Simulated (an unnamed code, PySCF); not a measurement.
# The cost of calculations on C4H10Ge

C4H10Ge (SMILES [CH3][GeH]1[CH2]C[CH2]1) has 15 atoms, and is taken here as neutral and with spin multiplicity 1. A run at the CCSD(T)/def2-SVP level (138 basis functions) needed 24 s in the unnamed code, on 4 threads of an Arm Neoverse V1.

Neighbour distances: Ge–C 1.95 to 1.99 Å, C–C 1.55 Å, Ge–H 1.55 Å, C–H 1.10 to 1.11 Å. Single points, computed with the unnamed code. Each run used 4 threads of an Arm Neoverse V1.

| Method | Basis | Energy (hartree) | Correlation energy (hartree) | Wall time | Notes |
| --- | --- | --- | --- | --- | --- |
| MP2 | def2-TZVPP (312 functions) | −2233.65499 | −0.96167 | 7.5 s | 13 frozen orbitals |
| CCSD(T) | def2-SVP (138 functions) | −2233.14348 | −0.88631 | 24 s | 13 frozen orbitals |

No ratio is drawn from the two times, since the runs differ in settings.

Another geometry was used too. Neighbour distances: Ge–C 1.95 to 1.98 Å, C–C 1.55 Å, Ge–H 1.55 Å, C–H 1.10 Å. TDDFT calculation with polarisability, run with PySCF 2.14.0 (with in-house routines). Settings: def2-SVPD (198 functions); density fitting; continuum solvent, dichloromethane; B3LYP (6 singlets). Result: lowest singlet excitation 6.72 eV, HOMO–LUMO gap 7.75 eV.

Another geometry was used too. Neighbour distances: Ge–C 1.99 to 2.00 Å, C–C 1.55 Å, Ge–H 1.53 Å, C–H 1.09 Å. Single point, computed with the unnamed code. Settings: def2-SVP (138 functions); no search from other starts. r²SCAN-D4 took 2.0 s on 4 threads of an Arm Neoverse V1. Result: energy −2234.94046 hartree.

The CCSD(T)/def2-SVP run was launched with `dft run input.yaml --threads 4 --pin off --max-ram 7830MiB --events-out events.jsonl --progress --plain --runs-dir runs`.

Times are wall-clock times, each measured once on a host shared with other jobs, which makes it rough. The times of the unnamed code are those of a development build of December 2026. Unless noted, its times include a search for a lower state from other starts. Results belong to these settings; their convergence is not shown here.
